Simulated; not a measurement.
# The cost of calculations on C6HF4

C6HF4 has 11 atoms, and is taken here with a charge of −1 and with spin multiplicity 1. A run at the B2PLYP/def2-TZVPPD level needed 36 s, on 8 threads of an AMD EPYC (Zen 3). Every run below took under a minute.

Neighbour distances: C–F 1.36 to 1.38 Å, C–C 1.37 to 1.38 Å, C–H 1.08 Å. Single points, run with an electronic-structure code. Settings: def2-TZVPPD. Hardware for each run: 8 threads of an AMD EPYC (Zen 3).

| Method | Energy (hartree) | Wall time | Notes |
| --- | --- | --- | --- |
| LDA | −624.28671 | 5.0 s |  |
| PBE-D4 | −628.22699 | 9.3 s |  |
| r²SCAN-D4 | −628.57633 | 16 s |  |
| B3LYP-D4 | −628.87991 | 13 s |  |
| PBE0-D4 | −628.22173 | 11 s |  |
| ωB97M-V | −628.70109 | 31 s |  |
| B2PLYP | −628.45783 | 36 s | 10 frozen orbitals |

At the same numerical settings on the same kind of machine, r²SCAN-D4 took about 1.7 times as long as PBE-D4, ωB97M-V about 3.3 times and B2PLYP about 3.9 times.

The B2PLYP run was launched with `dft run input.yaml --threads 8 --pin off --max-ram 22528MiB --backend cpu --events-out ev --progress --plain --runs-dir out`.

Times are wall-clock times, each measured once on a shared host, where other jobs can slow it. The times of the program are those of a development build of December 2026. Unless noted, its times include a search for a lower state from other starts. The results hold for the settings shown, and need not be converged.
